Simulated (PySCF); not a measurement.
# What revPBE and PBE0 cost for C6H11P

C6H11P (SMILES CPC1=CCCC1) has 18 atoms, and is taken here as neutral and with spin multiplicity 1. An NMR calculation at the PBE0/pcSseg-1 level (181 basis functions) finished in 22 s in PySCF, on 1 thread of an Arm Neoverse V2. Every run below took under a minute.

Neighbour distances: C–P 1.82 to 1.86 Å, C–C 1.33 to 1.54 Å, P–H 1.40 Å, C–H 1.08 to 1.09 Å. NMR calculations with field gradients, run with PySCF 2.14.0 (with in-house routines). Settings: density fitting.
- revPBE (def2-SVP, 157 functions; also a triplet excitation): 46 s on 1 thread of an Arm Neoverse N1; mean C shielding 128.9 ppm, mean H shielding 29.43 ppm, HOMO–LUMO gap 4.64 eV
- PBE0 (pcSseg-1, 181 functions): 22 s on 1 thread of an Arm Neoverse V2; mean C shielding 119.2 ppm, mean H shielding 29.18 ppm, HOMO–LUMO gap 6.60 eV

No ratio is drawn from the two times, since the runs differ in hardware and settings.

Times are wall-clock times, each measured once on a shared host, where other jobs can slow it. Results belong to these settings; their convergence is not shown here.
